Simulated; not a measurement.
# Timings for C2H9O2: SVWN5, MP2 and more

C2H9O2 (SMILES CO.C[OH2+]) has 13 atoms, and is taken here with a charge of +1 and with spin multiplicity 1. A run at the MP2/aug-cc-pVDZ level (173 basis functions) needed 8.4 s, on 1 thread of an Intel Xeon at 2.7 GHz. Every run below took under a minute.

Neighbour distances: C–O 1.41 to 1.50 Å, O–H 0.96 to 0.97 Å, C–H 1.09 to 1.10 Å. No bond of normal length joins CH5O and CH4O, which come within 1.75 Å. Single points, computed with an electronic-structure code. Settings: aug-cc-pVDZ (173 functions). Hardware for each run: 1 thread of an Intel Xeon at 2.7 GHz.

| Method | Energy (hartree) | Correlation energy (hartree) | Wall time | Notes |
| --- | --- | --- | --- | --- |
| SVWN5 | −229.89004 | – | 2.5 s |  |
| B3LYP | −231.77807 | – | 6.3 s |  |
| CAM-B3LYP-D3(BJ) | −231.67212 | – | 11 s |  |
| PBE0-D3(BJ)-ATM | −231.51382 | – | 8.1 s |  |
| MP2 | −231.13665 | −0.71380 | 8.4 s | 4 frozen orbitals |

On like hardware and at like settings, PBE0-D3(BJ)-ATM took about 3.2 times as long as SVWN5, and MP2 about 3.3 times.

The MP2 run was launched with `dft run molecule.yaml --threads 1 --pin off --max-ram 2610MiB --events-out events.jsonl --progress --plain --runs-dir runs`.

Times are wall-clock times, each measured once on a host shared with other jobs, which makes it rough. The times of the program are those of a development build of December 2026. Unless noted, its times include a search for a lower state from other starts. The results hold for the settings shown, and need not be converged.
